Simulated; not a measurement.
# Timings for C4H3BrClF: HF and r²SCAN

C4H3BrClF (SMILES FC1C(=CCl)C1Br) has 10 atoms, and is taken here as neutral and with spin multiplicity 1. A run at the r²SCAN-D4/def2-SVP level (135 basis functions) finished in 1.8 s, on 4 threads of an Arm Neoverse V1. Every run below took under ten seconds.

Neighbour distances include: C–Br 1.93 Å, C–Cl 1.72 Å, C–F 1.36 Å, C–C 1.31 to 1.51 Å. Single points, run with an electronic-structure code. Each run used 4 threads of an Arm Neoverse V1.

| Method | Basis | Energy (hartree) | Wall time | Notes |
| --- | --- | --- | --- | --- |
| r²SCAN-D4 | def2-SVP (135 functions) | −3287.53050 | 1.8 s | no search from other starts |
| HF | STO-3G (55 functions) | −3248.54944 | 0.22 s |  |

No ratio is drawn from the two times, since the runs differ in settings.

The r²SCAN-D4/def2-SVP run was launched with `dft run input.yaml --threads 4 --pin off --max-ram 7830MiB --events-out events.jsonl --progress --plain --runs-dir runs`.

Times are wall-clock times, each measured once on a host shared with other jobs, which makes it rough. The program was a development build of December 2026, and later builds may differ in speed. Unless noted, its times include a search for a lower state from other starts. Results belong to these settings; their convergence is not shown here.
